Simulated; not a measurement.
What PBE and r²SCAN cost for Li3Zn

The system is a crystal of composition Li3Zn. A relaxation of cell and atoms at the r²SCAN level (4 atoms, 16×16×16 k mesh) took 6.3 min, on 1 thread of a virtual AMD Turin (Zen 5). Every run below took under ten minutes.

Starting cell: 4 atoms, space group I4/mmm, edges of 4.615 Å, angles of 124.7°, 124.7° and 82°, 15.97 Å³ per atom. Relaxations of cell and atoms, run with an electronic-structure code. Settings: a 16×16×16 k mesh; no spin polarisation.

Method  Basis        Relaxed volume (Å³/atom)  Gap (eV)  Wall time  Hardware
PBE     PAW, 420 eV  16.45                     none      2.9 min    1 thread, Intel Xeon Platinum 8488C (Sapphire Rapids)
r²SCAN  PAW, 500 eV  16.36                     none      6.3 min    1 thread, virtual AMD Turin (Zen 5)

No ratio is drawn from the two times, since the runs differ in hardware and settings.

The r²SCAN run was launched with:
    dft run input.yaml --threads 1 --pin off --max-ram 3072MiB --backend cpu --events-out ev --progress --plain --runs-dir out

Each time is the wall time of a single run on a host shared with other jobs, which makes it rough. The times of the program are those of a development build of December 2026. Results belong to these settings; their convergence is not shown here.
